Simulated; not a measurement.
How long does CCSD(T) take for Si3H7SF?

Si3H7SF (SMILES F[SiH]([SiH3])[SiH2]S) has 12 atoms, and is taken here as neutral and with spin multiplicity 1. A run at the CCSD(T)/def2-SVP level (121 basis functions) needed 22 s, on 2 threads of an Intel Xeon at 2.5 GHz (Skylake/Cascade Lake). Every run below took under a minute.

Neighbour distances include: Si–S 2.16 Å, Si–Si 2.34 to 2.35 Å, Si–F 1.64 Å, S–H 1.35 Å. Single points, run with an electronic-structure code. Hardware for each run: 2 threads of an Intel Xeon at 2.5 GHz (Skylake/Cascade Lake).

Method   Basis                       Energy (hartree)  Correlation energy (hartree)  Wall time  Notes
MP2      def2-TZVPP (297 functions)  −1368.81662       −0.80001                      26 s       21 frozen orbitals
CCSD(T)  def2-SVP (121 functions)    −1368.13805       −0.70405                      22 s       21 frozen orbitals

No cost ratio is given, since the runs differ in settings.

Another geometry was used too. Neighbour distances include: Si–S 2.16 Å, Si–Si 2.32 Å, Si–F 1.63 Å, S–H 1.33 Å. Single point, computed with an electronic-structure code. Settings: def2-SVP (121 functions); no search from other starts. r²SCAN-D4 took 10 s on 2 threads of an Intel Xeon at 2.5 GHz (Skylake/Cascade Lake). Result: energy −1370.15721 hartree, HOMO–LUMO gap 4.32 eV.

The CCSD(T)/def2-SVP run was launched with:
    dft run input.yaml --threads 2 --pin off --max-ram 5220MiB --events-out events.jsonl --progress --plain --runs-dir runs

Times are wall-clock times, each measured once on a shared host, where other jobs can slow it. The program was a development build of December 2026, and later builds may differ in speed. Unless noted, its times include a search for a lower state from other starts. The results hold for the settings shown, and need not be converged.
